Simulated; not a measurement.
Timings for CHFO2Si: ωB97 and PBE-QIDH

CHFO2Si has 6 atoms, and is taken here with a charge of +1 and with spin multiplicity 2. A run at the PBE-QIDH/def2-TZVPP level (180 basis functions) needed 11 s, on 2 threads of an Arm Neoverse V1. Every run below took under a minute.

Neighbour distances include: Si–F 1.58 Å, Si–O 1.68 Å, Si–C 1.81 Å, C–O 1.18 to 1.41 Å. Single points with forces, computed with an electronic-structure code. Settings: unrestricted. Hardware for each run: 2 threads of an Arm Neoverse V1.

Method    Basis                       Energy (hartree)  Wall time  Notes
ωB97      def2-TZVPD (209 functions)  −578.24822        19 s
PBE-QIDH  def2-TZVPP (180 functions)  −577.74880        11 s       9 frozen orbitals; density fitting

No cost ratio is given, since the runs differ in settings.

The PBE-QIDH/def2-TZVPP run was launched with:
    dft run in.yaml --threads 2 --pin off --events-out ev --progress --plain --max-ram 4352MiB

Times are wall-clock times, each measured once on a shared host, where other jobs can slow it. The program was a development build of December 2026, and later builds may differ in speed. Unless noted, its times include a search for a lower state from other starts. Results belong to these settings; their convergence is not shown here.
